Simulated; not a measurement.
What PBE and CCSD(T) cost for CH5BSi2

CH5BSi2 has 9 atoms, and is taken here as neutral and with spin multiplicity 1. A run at the CCSD(T)/def2-TZVPP level (216 basis functions) finished in 2.7 min, on 2 threads of an AMD EPYC 7571. Every run below took under five minutes.

Neighbour distances include: Si–Si 2.16 Å, Si–C 1.87 Å, B–Si 1.95 to 2.24 Å, B–C 1.59 Å. Single points, run with an electronic-structure code. Settings: def2-TZVPP (216 functions). Each run used 2 threads of an AMD EPYC 7571.

Method     Energy (hartree)  Correlation energy (hartree)  HOMO–LUMO gap (eV)  Wall time  Notes
PBE-D4     −644.52838        –                             –                   6.5 s
r²SCAN-D4  −644.82070        –                             –                   13 s
B3LYP-D4   −644.96957        –                             –                   9.5 s
PBE0-D4    −644.59193        –                             4.28                10 s
ωB97M-V    −644.82701        –                             –                   29 s
CCSD(T)    −643.85351        −0.58417                      –                   2.7 min    12 frozen orbitals

At the same numerical settings on the same kind of machine, r²SCAN-D4 took about 2.0 times as long as PBE-D4, ωB97M-V about 4.4 times and CCSD(T) about 25 times.

The CCSD(T) run was launched with:
    dft run in.yaml --threads 2 --pin off --events-out ev --progress --plain --max-ram 4352MiB

Each time is the wall time of a single run on a host shared with other jobs, which makes it rough. The program was a development build of December 2026, and later builds may differ in speed. Unless noted, its times include a search for a lower state from other starts. The results hold for the settings shown, and need not be converged.
